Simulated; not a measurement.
# What PBE and r²SCAN cost for Cu3Ga3SiSe8

The system is a crystal of composition Cu3Ga3SiSe8. A run at the r²SCAN level (15 atoms, 5×5×3 k mesh) finished in 3.4 min, on 1 thread of an Intel Xeon Platinum 8259CL (Cascade Lake). Every run below took under five minutes.

Cell: 15 atoms, space group P-4, edges of 5.679, 5.679 and 10.770 Å, angles of 90°, 23.16 Å³ per atom. Single points with forces, stress, populations and field gradients, computed with an electronic-structure code. Settings: a 5×5×3 k mesh; no spin polarisation. Each one ran with 1 thread of an Intel Xeon Platinum 8259CL (Cascade Lake).

| Method | Basis | Gap (eV) | Pressure (GPa) | Largest force (eV/Å) | Wall time |
| --- | --- | --- | --- | --- | --- |
| PBE | PAW, 420 eV | 0.66 | 0.3 | 0.107 | 1.7 min |
| r²SCAN | PAW, 500 eV | 1.02 | −2.0 | 0.190 | 3.4 min |

No ratio is drawn from the two times, since the runs differ in settings.

The r²SCAN run was launched with `dft run input.yaml --threads 1 --pin off --max-ram 3072MiB --backend cpu --events-out ev --progress --plain --runs-dir out`.

Each time is the wall time of a single run on a shared host, where other jobs can slow it. The program was a development build of December 2026, and later builds may differ in speed. Gaps are read on the k mesh, which can miss the band edges. Results belong to these settings; their convergence is not shown here.
